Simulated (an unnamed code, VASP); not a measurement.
# The cost of calculations on SnClF

The system is a crystal of composition SnClF. A relaxation of cell and atoms at the r²SCAN+rVV10 level (6 atoms, 6×6×4 k mesh) finished in 7.9 min in the unnamed code, on 2 threads of an Arm Neoverse V2.

Starting cell: 6 atoms, space group Pmmn, edges of 4.082, 4.651 and 8.102 Å, angles of 90°, 25.63 Å³ per atom. Relaxation of cell and atoms, run with the unnamed code. Settings: plane waves to 500 eV with PAW; a 6×6×4 k mesh; no spin polarisation. r²SCAN+rVV10 took 7.9 min on 2 threads of an Arm Neoverse V2. Result: relaxed volume 22.21 Å³/atom, gap 2.58 eV.

The cell is the same as at the start above. Single point with forces and stress, computed with VASP 6.6.1. Settings: plane waves to 600 eV with PAW (Cl, F, Sn_d); a 6×6×2 k mesh; no spin polarisation; PBEsol. Result: gap 2.21 eV, pressure −0.1 GPa, largest force 0.009 eV/Å.

The r²SCAN+rVV10 run was launched with `dft run input.yaml --threads 2 --pin off --max-ram 2211MiB --backend cpu --events-out ev --progress --plain --runs-dir out`.

Times are wall-clock times, each measured once on a host shared with other jobs, which makes it rough. The unnamed code was a development build of December 2026, and later builds may differ in speed. Gaps are read on the k mesh, which can miss the band edges. Results belong to these settings; their convergence is not shown here.
